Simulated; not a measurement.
How long does HSE06 take for La35ZrO54?

The system is a supercell of composition La35ZrO54 with a charge of +1 per cell. A run at the HSE06 level (90 atoms, 1×1×1 k mesh) finished in 6.7 min, on 8 threads of an Arm Neoverse V2, building on an earlier run.

Cell: 90 atoms, edges of 11.822, 11.822 and 12.376 Å, angles of 90°, 90° and 120°, 16.64 Å³ per atom. Single points with forces, computed with an electronic-structure code. Settings: a 1×1×1 k mesh; no spin polarisation.

Method  Basis                         Gap (eV)  Largest force (eV/Å)  Wall time  Hardware                                            Notes
PBE     PAW (an earlier set), 420 eV  3.83      0.036                 2.2 s      1 × NVIDIA H100 + 4 threads, AMD EPYC 7R13 (Zen 3)  started from an earlier run
r²SCAN  PAW (an earlier set), 500 eV  4.20      0.126                 4.7 s      1 × NVIDIA H100 + 4 threads, AMD EPYC 7R13 (Zen 3)
HSE06   PAW (an earlier set), 420 eV  5.25      0.266                 6.7 min    8 threads, Arm Neoverse V2                          started from an earlier run; also populations and analysis of states
HSE06   PAW (an earlier set), 420 eV  5.25      0.266                 39 s       1 × NVIDIA H100 + 4 threads, AMD EPYC 7R13 (Zen 3)  started from an earlier run; also populations and analysis of states

No ratio to PBE is drawn for r²SCAN, HSE06 (CPU) or HSE06 (GPU), since the runs differ in hardware or settings. From PBE to HSE06 (CPU) the gap goes from 3.83 to 5.25 eV.

The HSE06 (CPU) run was launched with:
    dft run input.yaml --threads 8 --pin off --max-ram 19783MiB --backend cpu --events-out ev --progress --plain --runs-dir out

Each time is the wall time of a single run on a host shared with other jobs, which makes it rough. Other jobs may have used the GPU too. The program was a development build of December 2026, and later builds may differ in speed. Gaps lie between the cell's highest filled and lowest empty level on the k mesh. Results belong to these settings; their convergence is not shown here.
